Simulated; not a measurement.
# How long does CCSD(T) take for C2H5BS?

C2H5BS has 9 atoms, and is taken here as neutral and with spin multiplicity 1. A run at the CCSD(T)/def2-TZVPP level (205 basis functions) finished in 70 s, on 2 threads of an Arm Neoverse V2. Every run below took under five minutes.

Neighbour distances include: C–S 1.85 Å, B–S 1.97 Å, B–C 1.56 Å, C–H 1.09 Å. Single points, computed with an electronic-structure code. Settings: def2-TZVPP (205 functions). Hardware for each run: 2 threads of an Arm Neoverse V2.
- PBE-D4: 2.6 s; energy −501.98020 hartree
- r²SCAN-D4: 6.0 s; energy −502.20348 hartree
- B3LYP-D4: 3.4 s; energy −502.32848 hartree
- PBE0-D4: 3.5 s; energy −502.03044 hartree, HOMO–LUMO gap 7.33 eV
- ωB97M-V: 11 s; energy −502.21673 hartree
- CCSD(T) (8 frozen orbitals): 70 s; energy −501.57503 hartree, correlation energy −0.69230 hartree

On like hardware and at like settings, r²SCAN-D4 took about 2.4 times as long as PBE-D4, ωB97M-V about 4.1 times and CCSD(T) about 27 times.

The CCSD(T) run was launched with `dft run in.yaml --threads 2 --pin off --events-out ev --progress --plain --max-ram 4352MiB`.

Each time is the wall time of a single run on a host shared with other jobs, which makes it rough. The times of the program are those of a development build of December 2026. Unless noted, its times include a search for a lower state from other starts. The results hold for the settings shown, and need not be converged.
